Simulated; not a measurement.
C5H3ClO2S at 2 levels of theory: results, times and hardware

C5H3ClO2S (SMILES O=COc1cscc1Cl) has 12 atoms, and is taken here as neutral and with spin multiplicity 1. A run at the r²SCAN-D4/def2-SVP level (149 basis functions) needed 2.9 s, on 4 threads of an Arm Neoverse V1. Every run below took under ten seconds.

Neighbour distances include: C–Cl 1.71 Å, C–S 1.71 Å, C–O 1.19 to 1.38 Å, C–C 1.36 to 1.43 Å. Single points, computed with an electronic-structure code. Hardware for each run: 4 threads of an Arm Neoverse V1.

Method     Basis                     Energy (hartree)  Wall time  Notes
r²SCAN-D4  def2-SVP (149 functions)  −1200.39850       2.9 s      no search from other starts
HF         STO-3G (56 functions)     −1184.16478       0.28 s

No cost ratio is given, since the runs differ in settings.

The r²SCAN-D4/def2-SVP run was launched with:
    dft run input.yaml --threads 4 --pin off --max-ram 7830MiB --events-out events.jsonl --progress --plain --runs-dir runs

Each time is the wall time of a single run on a shared host, where other jobs can slow it. The program was a development build of December 2026, and later builds may differ in speed. Unless noted, its times include a search for a lower state from other starts. The results hold for the settings shown, and need not be converged.
